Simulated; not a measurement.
How long does CCSD(T) take for CH2BBrO2?

CH2BBrO2 (SMILES OB1OC1Br) has 7 atoms, and is taken here as neutral and with spin multiplicity 1. A run at the CCSD(T)/def2-TZVPP level (200 basis functions) needed 1.8 min, on 4 threads of an Arm Neoverse V1. Every run below took under five minutes.

Neighbour distances include: C–Br 1.92 Å, C–O 1.48 Å, B–O 1.33 to 1.35 Å, B–C 1.50 Å. Single points, computed with an electronic-structure code. Hardware for each run: 4 threads of an Arm Neoverse V1.

Method     Basis                       Energy (hartree)  Correlation energy (hartree)  HOMO–LUMO gap (eV)  Dipole (D)  Wall time  Notes
LDA        def2-TZVPP (200 functions)  −2783.64895       –                             4.99                –           1.0 s
BLYP-D4    def2-TZVPP (200 functions)  −2788.89215       –                             5.04                –           1.8 s
B97M-V     def2-TZVPP (200 functions)  −2788.40432       –                             5.75                –           8.5 s
r²SCAN-D4  def2-TZVPP (200 functions)  −2788.77522       –                             5.60                2.40        4.2 s      also forces
HSE06-D4   def2-TZVPP (200 functions)  −2788.36072       –                             6.59                –           2.9 s
PBE0-D4    def2-TZVPP (200 functions)  −2788.36662       –                             7.37                –           2.7 s
ωB97X-V    def2-TZVPP (200 functions)  −2788.59433       –                             11.89               –           6.5 s
B2PLYP     def2-TZVPP (200 functions)  −2788.36399       –                             –                   –           4.7 s      13 frozen orbitals
MP2        def2-QZVPP (377 functions)  −2787.42058       −1.37145                      –                   –           16 s       13 frozen orbitals
RPA@PBE    def2-TZVPP (200 functions)  −2787.44615       −1.51636                      –                   –           4.1 s      13 frozen orbitals
CCSD(T)    def2-TZVPP (200 functions)  −2787.04120       −1.05132                      –                   –           1.8 min    13 frozen orbitals

At the same numerical settings on the same kind of machine, B2PLYP/def2-TZVPP took about 4.7 times as long as LDA/def2-TZVPP, RPA@PBE/def2-TZVPP about 4.1 times and CCSD(T)/def2-TZVPP about 110 times. No ratio to LDA/def2-TZVPP is drawn for r²SCAN-D4/def2-TZVPP or MP2/def2-QZVPP, since the runs differ in settings.

The CCSD(T)/def2-TZVPP run was launched with:
    dft run in.yaml --threads 4 --pin off --events-out ev --progress --plain --max-ram 10444MiB

Times are wall-clock times, each measured once on a host shared with other jobs, which makes it rough. The times of the program are those of a development build of December 2026. Unless noted, its times include a search for a lower state from other starts. The results hold for the settings shown, and need not be converged.
